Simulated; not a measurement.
# CH3ClF3MoN: results and run times by method

CH3ClF3MoN has 10 atoms, and is taken here as neutral and with spin multiplicity 1. A run at the CCSD(T)/def2-SVP level (134 basis functions) finished in 89 s, on 2 threads of an Arm Neoverse V2. Every run below took under five minutes.

Neighbour distances include: Mo–Cl 2.29 Å, Mo–F 1.83 to 2.35 Å, Mo–N 1.61 Å, C–F 1.41 Å. Single points, run with an electronic-structure code. Settings: core potential. Each one ran with 2 threads of an Arm Neoverse V2.
- MP2 (def2-TZVPP, 295 functions; 10 frozen orbitals): 21 s; energy −921.62354 hartree, correlation energy −1.93886 hartree
- CCSD(T) (def2-SVP, 134 functions; 10 frozen orbitals): 89 s; energy −920.47479 hartree, correlation energy −1.46936 hartree

No cost ratio is given, since the runs differ in settings.

Another geometry was used too. Neighbour distances include: Mo–Cl 2.18 Å, Mo–F 1.80 to 2.54 Å, Mo–N 1.71 Å, C–F 1.40 Å. Single point, computed with an electronic-structure code. Settings: def2-SVP (134 functions); no search from other starts; core potential. r²SCAN-D4 took 4.5 s on 2 threads of an Arm Neoverse V2. Result: energy −922.12040 hartree, HOMO–LUMO gap 3.39 eV.

The CCSD(T)/def2-SVP run was launched with `dft run input.yaml --threads 2 --pin off --max-ram 6090MiB --events-out events.jsonl --progress --plain --runs-dir runs`.

Times are wall-clock times, each measured once on a shared host, where other jobs can slow it. The times of the program are those of a development build of December 2026. Unless noted, its times include a search for a lower state from other starts. Results belong to these settings; their convergence is not shown here.
